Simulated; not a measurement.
# What HF and r²SCAN cost for C2H6ClSi

C2H6ClSi (SMILES CC([SiH2])Cl) has 10 atoms, and is taken here as neutral and with spin multiplicity 2. A run at the r²SCAN-D4/def2-SVP level (94 basis functions) needed 4.2 s, on 2 threads of an Intel Xeon at 2.5 GHz (Skylake/Cascade Lake). Every run below took under ten seconds.

Neighbour distances include: C–Cl 1.80 Å, Si–C 1.91 Å, C–C 1.52 Å, Si–H 1.45 to 1.46 Å. Single points, computed with an electronic-structure code. Settings: unrestricted. Each one ran with 2 threads of an Intel Xeon at 2.5 GHz (Skylake/Cascade Lake).
- r²SCAN-D4 (def2-SVP, 94 functions; no search from other starts): 4.2 s; energy −829.06025 hartree
- HF (STO-3G, 34 functions): 0.63 s; energy −818.44589 hartree

No cost ratio is given, since the runs differ in settings.

The r²SCAN-D4/def2-SVP run was launched with `dft run input.yaml --threads 2 --pin off --max-ram 4350MiB --events-out events.jsonl --progress --plain --runs-dir runs`.

Times are wall-clock times, each measured once on a shared host, where other jobs can slow it. The times of the program are those of a development build of December 2026. Unless noted, its times include a search for a lower state from other starts. The results hold for the settings shown, and need not be converged.
